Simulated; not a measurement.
# What PBE and r²SCAN cost for GdPd

The system is a crystal of composition GdPd. A relaxation of cell and atoms at the r²SCAN level (4 atoms, 6×6×6 k mesh) needed 90 s, on 8 threads of an Arm Neoverse V1.

Starting cell: 4 atoms, space group Cmcm, edges of 5.809, 5.809 and 4.052 Å, angles of 90°, 90° and 138.5°, 22.63 Å³ per atom. Relaxations of cell and atoms, run with an electronic-structure code. Further output: populations. Settings: spin-polarised.

| Method | Basis | k mesh | Relaxed volume (Å³/atom) | Gap (eV) | Net moment (μB) | Wall time | Hardware |
| --- | --- | --- | --- | --- | --- | --- | --- |
| PBE | PAW, 420 eV | 10×10×8 | 23.27 | none | 14.33 | 13 min | 2 threads, Arm Neoverse V1 |
| PBEsol | PAW, 420 eV | 6×6×6 | 22.08 | none | 14.52 | 43 s | 8 threads, Arm Neoverse V2 |
| r²SCAN | PAW, 500 eV | 6×6×6 | 22.85 | none | 15.05 | 90 s | 8 threads, Arm Neoverse V1 |

No ratio to PBE is drawn for r²SCAN, since the runs differ in hardware and settings.

The r²SCAN run was launched with `dft run input.yaml --threads 8 --pin off --max-ram 14336MiB --backend cpu --events-out ev --progress --plain --runs-dir out`.

Times are wall-clock times, each measured once on a shared host, where other jobs can slow it. The times of the program are those of a development build of December 2026. With spin, its times can include a search for a lower state. Some runs may not have reached the lowest state. Results belong to these settings; their convergence is not shown here.
